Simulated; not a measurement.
# HfHTeCl3: results and run times by method

HfHTeCl3 (SMILES [Cl][Hf]([Cl])([Cl])[TeH]) has 6 atoms, and is taken here as neutral and with spin multiplicity 1. A run at the CCSD(T)/def2-SVP level (117 basis functions) finished in 7.5 s, on 4 threads of an Intel Xeon Platinum 8559C (Emerald Rapids). Every run below took under ten seconds.

Neighbour distances: Hf–Te 2.77 Å, Hf–Cl 2.31 to 2.32 Å, Te–H 1.66 Å. Single points, run with an electronic-structure code. Settings: core potential. Hardware for each run: 4 threads of an Intel Xeon Platinum 8559C (Emerald Rapids).

| Method | Basis | Energy (hartree) | Correlation energy (hartree) | HOMO–LUMO gap (eV) | Dipole (D) | Wall time | Notes |
| --- | --- | --- | --- | --- | --- | --- | --- |
| LDA | def2-TZVPP (246 functions) | −1692.61903 | – | 2.84 | – | 1.3 s |  |
| revPBE-D4 | def2-TZVPP (246 functions) | −1697.43287 | – | 2.92 | – | 2.0 s |  |
| B97M-V | def2-TZVPP (246 functions) | −1697.22426 | – | 3.31 | – | 6.0 s |  |
| r²SCAN-D4 | def2-TZVPP (246 functions) | −1697.62456 | – | 3.30 | 0.53 | 4.0 s | also forces |
| CAM-B3LYP-D4 | def2-TZVPP (246 functions) | −1697.57737 | – | 6.92 | – | 3.7 s |  |
| HSE06-D4 | def2-TZVPP (246 functions) | −1697.10525 | – | 3.92 | – | 3.5 s |  |
| PBE0-D4 | def2-TZVPP (246 functions) | −1697.13124 | – | 4.68 | – | 3.0 s |  |
| B2PLYP | def2-TZVPP (246 functions) | −1696.91306 | – | – | – | 5.5 s | 19 frozen orbitals |
| MP2 | def2-TZVPP (246 functions) | −1695.25460 | −1.34916 | – | – | 3.5 s | 19 frozen orbitals |
| RPA@PBE | def2-TZVPP (246 functions) | −1695.81043 | −1.98354 | – | – | 6.0 s | 19 frozen orbitals |
| CCSD(T) | def2-SVP (117 functions) | −1694.20278 | −0.79855 | – | – | 7.5 s | 19 frozen orbitals |

With matching settings and hardware, B2PLYP/def2-TZVPP took about 4.4 times as long as LDA/def2-TZVPP, MP2/def2-TZVPP about 2.8 times and RPA@PBE/def2-TZVPP about 4.8 times. No ratio to LDA/def2-TZVPP is drawn for r²SCAN-D4/def2-TZVPP or CCSD(T)/def2-SVP, since the runs differ in settings.

The CCSD(T)/def2-SVP run was launched with `dft run in.yaml --threads 4 --pin off --events-out ev --progress --plain --max-ram 10444MiB`.

Each time is the wall time of a single run on a shared host, where other jobs can slow it. The times of the program are those of a development build of December 2026. Unless noted, its times include a search for a lower state from other starts. The results hold for the settings shown, and need not be converged.
